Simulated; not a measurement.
# How long does HSE06 take for Al3SbP2?

The system is a crystal of composition Al3SbP2. A run at the HSE06 level (6 atoms, 6×6×6 k mesh) needed 4.5 min, on 4 threads of an Arm Neoverse V2. Every run below took under five minutes.

Cell: 6 atoms, space group I-4m2, edges of 9.020 Å, angles of 154.1°, 154.1° and 36.9°, 23.22 Å³ per atom. Single points with forces and stress, computed with an electronic-structure code. Settings: no spin polarisation. Each one ran with 4 threads of an Arm Neoverse V2.

| Method | Basis | k mesh | Gap (eV) | Pressure (GPa) | Largest force (eV/Å) | Wall time | Notes |
| --- | --- | --- | --- | --- | --- | --- | --- |
| PBE | PAW, 420 eV | 6×6×6 | 1.05 | 1.3 | 0.058 | 2.6 s |  |
| r²SCAN | PAW, 500 eV | 10×10×10 | 1.33 | 0.0 | 0.001 | 18 s | also bands on a path |
| HSE06 | PAW, 420 eV | 6×6×6 | 1.63 | −0.2 | 0.014 | 4.5 min | also bands on a path |
| PBE0 | PAW, 420 eV | 6×6×6 | 2.28 | −0.3 | 0.015 | 4.7 min | also bands on a path and fields on a grid |

No ratio to PBE is drawn for r²SCAN, HSE06 or PBE0, since the runs differ in settings. From PBE to HSE06 the gap goes from 1.05 to 1.63 eV.

Starting cell: 6 atoms, space group I-4m2, edges of 9.074 Å, angles of 154.2°, 154.2° and 36.9°, 23.64 Å³ per atom. Relaxation of cell and atoms, computed with an electronic-structure code. Further output: fields on a grid. Settings: plane waves to 500 eV with PAW; an 8×8×8 k mesh; no spin polarisation. r²SCAN took 48 s on 4 threads of an Arm Neoverse V2. Result: relaxed volume 23.22 Å³/atom, gap 1.33 eV.

The HSE06 run was launched with `dft run input.yaml --threads 4 --pin off --max-ram 6451MiB --backend cpu --events-out ev --progress --plain --runs-dir out`.

Times are wall-clock times, each measured once on a shared host, where other jobs can slow it. The times of the program are those of a development build of December 2026. Gaps are read on the k mesh, which can miss the band edges. Results belong to these settings; their convergence is not shown here.
